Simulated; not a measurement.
# CH3AlFGe at 3 levels of theory: results, times and hardware

CH3AlFGe (SMILES [F][AlH][CH]=[GeH-]) has 7 atoms, and is taken here with a charge of −1 and with spin multiplicity 1. A run at the CCSD(T)/def2-SVPD level (129 basis functions) needed 20 s, on 2 threads of an AMD EPYC 7R43 (Zen 3). Every run below took under a minute.

Neighbour distances include: Ge–C 1.88 Å, Al–F 1.72 Å, Al–C 1.87 Å, Ge–H 1.63 Å. Single points, computed with an electronic-structure code. Each one ran with 2 threads of an AMD EPYC 7R43 (Zen 3).

| Method | Basis | Energy (hartree) | Correlation energy (hartree) | HOMO–LUMO gap (eV) | Wall time | Notes |
| --- | --- | --- | --- | --- | --- | --- |
| PBE0 | def2-TZVPD (201 functions) | −2458.81440 | – | 4.26 | 7.5 s | also forces |
| MP2 | def2-TZVPPD (230 functions) | −2457.22514 | −0.76115 | – | 7.8 s | 16 frozen orbitals |
| CCSD(T) | def2-SVPD (129 functions) | −2456.64649 | −0.69190 | – | 20 s | 16 frozen orbitals |

No ratio to PBE0/def2-TZVPD is drawn for MP2/def2-TZVPPD or CCSD(T)/def2-SVPD, since the runs differ in settings.

The CCSD(T)/def2-SVPD run was launched with `dft run input.yaml --threads 2 --pin off --max-ram 4350MiB --events-out events.jsonl --progress --plain --runs-dir runs`.

Each time is the wall time of a single run on a shared host, where other jobs can slow it. The times of the program are those of a development build of December 2026. Unless noted, its times include a search for a lower state from other starts. Results belong to these settings; their convergence is not shown here.
